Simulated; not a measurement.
# What PBE and CCSDT(Q) cost for SiPH3

SiPH3 has 5 atoms, and is taken here with a charge of +1 and with spin multiplicity 2. A run at the CCSDT(Q)/cc-pVDZ level (51 basis functions) needed 43 s, on 1 thread of an Arm Neoverse V2.

Neighbour distances: Si–P 2.25 Å, P–H 1.42 Å, Si–H 1.49 Å. Single points, computed with an electronic-structure code. Settings: cc-pVDZ (51 functions); unrestricted. Each run used 1 thread of an Arm Neoverse V2.

| Method | Energy (hartree) | Correlation energy (hartree) | Wall time | Notes |
| --- | --- | --- | --- | --- |
| PBE | −631.94502 | – | 2.7 s |  |
| r²SCAN | −632.19995 | – | 9.0 s |  |
| HF | −631.06778 | – | 0.99 s |  |
| B3LYP | −632.29710 | – | 2.3 s |  |
| PBE0 | −632.00193 | – | 2.7 s |  |
| ωB97M-V | −632.20083 | – | 9.0 s |  |
| B2PLYP | −631.99418 | – | 2.9 s | 10 frozen orbitals |
| RPA@PBE | −631.41909 | −0.37873 | 5.5 s | 10 frozen orbitals |
| CCSD(T) | −631.29693 | −0.22915 | 9.0 s | 10 frozen orbitals |
| CCSDT(Q) | −631.29967 | −0.23189 | 43 s | 10 frozen orbitals |

No ratio to PBE is drawn for the higher levels, because of searches for a lower state. ⟨S²⟩ of the unrestricted determinant reaches 1.07, against 0.75 for a pure spin state. CCSDT(Q) lies 2.74 millihartree below CCSD(T). The T1 diagnostic reaches 0.063, so coupled cluster is less dependable here than usual.

The CCSDT(Q) run was launched with `dft run in.yaml --threads 1 --pin off --events-out ev --progress --plain --max-ram 2393MiB`.

Each time is the wall time of a single run on a host shared with other jobs, which makes it rough. The times of the program are those of a development build of December 2026. Unless noted, its times include a search for a lower state from other starts. The results hold for the settings shown, and need not be converged.
